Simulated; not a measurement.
# CH6FOSi: results and run times by method

CH6FOSi (SMILES FC[OH+][SiH3]) has 10 atoms, and is taken here with a charge of +1 and with spin multiplicity 1. A run at the r²SCAN-D4/def2-SVP level (90 basis functions) took 3.3 s, on 1 thread of an Intel Xeon at 2.5 GHz (Skylake/Cascade Lake). Every run below took under ten seconds.

Neighbour distances include: Si–O 1.94 Å, C–F 1.35 Å, C–O 1.41 Å, Si–H 1.46 Å. Single points, run with an electronic-structure code. Each one ran with 1 thread of an Intel Xeon at 2.5 GHz (Skylake/Cascade Lake).
- r²SCAN-D4 (def2-SVP, 90 functions; no search from other starts): 3.3 s; energy −505.59001 hartree
- HF (STO-3G, 30 functions): 0.53 s; energy −498.21406 hartree

No ratio is drawn from the two times, since the runs differ in settings.

The r²SCAN-D4/def2-SVP run was launched with `dft run input.yaml --threads 1 --pin off --max-ram 2610MiB --events-out events.jsonl --progress --plain --runs-dir runs`.

Times are wall-clock times, each measured once on a shared host, where other jobs can slow it. The program was a development build of December 2026, and later builds may differ in speed. Unless noted, its times include a search for a lower state from other starts. Results belong to these settings; their convergence is not shown here.
